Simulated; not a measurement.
# CHF2OZn: results and run times by method

CHF2OZn (SMILES F[C+](F)[O][ZnH]) has 6 atoms, and is taken here with a charge of +1 and with spin multiplicity 1. A run at the CCSD(T)/def2-SVP level (92 basis functions) needed 28 s, on 1 thread of an Intel Xeon at 2.5 GHz (Skylake/Cascade Lake). Every run below took under a minute.

Neighbour distances: Zn–O 1.95 Å, C–F 1.28 to 1.29 Å, C–O 1.22 Å, Zn–H 1.51 Å. Single points, computed with an electronic-structure code. Each one ran with 1 thread of an Intel Xeon at 2.5 GHz (Skylake/Cascade Lake).
- PBE0 (def2-TZVPD, 217 functions; also forces): 22 s; energy −2092.30953 hartree, HOMO–LUMO gap 7.43 eV
- MP2 (def2-TZVPP, 202 functions; 9 frozen orbitals): 11 s; energy −2091.56847 hartree, correlation energy −1.68560 hartree
- CCSD(T) (def2-SVP, 92 functions; 9 frozen orbitals): 28 s; energy −2090.29503 hartree, correlation energy −1.04152 hartree

No ratio to PBE0/def2-TZVPD is drawn for MP2/def2-TZVPP or CCSD(T)/def2-SVP, since the runs differ in settings.

Another geometry was used too. Neighbour distances: Zn–O 2.07 Å, C–F 1.26 to 1.34 Å, C–O 1.18 Å, Zn–H 1.46 Å. Single point, computed with an electronic-structure code. Settings: def2-SVP (92 functions); no search from other starts. r²SCAN-D4 took 4.8 s on 1 thread of an Intel Xeon at 2.5 GHz (Skylake/Cascade Lake). Result: energy −2092.06596 hartree, HOMO–LUMO gap 5.75 eV.

The CCSD(T)/def2-SVP run was launched with `dft run input.yaml --threads 1 --pin off --max-ram 2610MiB --events-out events.jsonl --progress --plain --runs-dir runs`.

Times are wall-clock times, each measured once on a shared host, where other jobs can slow it. The times of the program are those of a development build of December 2026. Unless noted, its times include a search for a lower state from other starts. The results hold for the settings shown, and need not be converged.
